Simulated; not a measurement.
# How long does r²SCAN take for In2Bi?

The system is a crystal of composition In2Bi. A relaxation of cell and atoms at the r²SCAN level (6 atoms, 8×8×8 k mesh) finished in 99 s, on 1 thread of an Arm Neoverse V1. Every run below took under five minutes.

Starting cell: 6 atoms, space group Fd-3m, edges of 6.261 Å, angles of 60°, 28.92 Å³ per atom. Relaxations of cell and atoms, run with an electronic-structure code. Settings: an 8×8×8 k mesh; no spin polarisation.
- PBE (plane waves to 420 eV with PAW): 37 s on 1 thread of an Arm Neoverse V2; relaxed volume 29.80 Å³/atom, no gap
- r²SCAN (plane waves to 500 eV with PAW): 99 s on 1 thread of an Arm Neoverse V1; relaxed volume 28.88 Å³/atom, no gap

No ratio is drawn from the two times, since the runs differ in hardware and settings.

The r²SCAN run was launched with `dft run input.yaml --threads 1 --pin off --max-ram 3072MiB --backend cpu --events-out ev --progress --plain --runs-dir out`.

Each time is the wall time of a single run on a host shared with other jobs, which makes it rough. The program was a development build of December 2026, and later builds may differ in speed. Results belong to these settings; their convergence is not shown here.
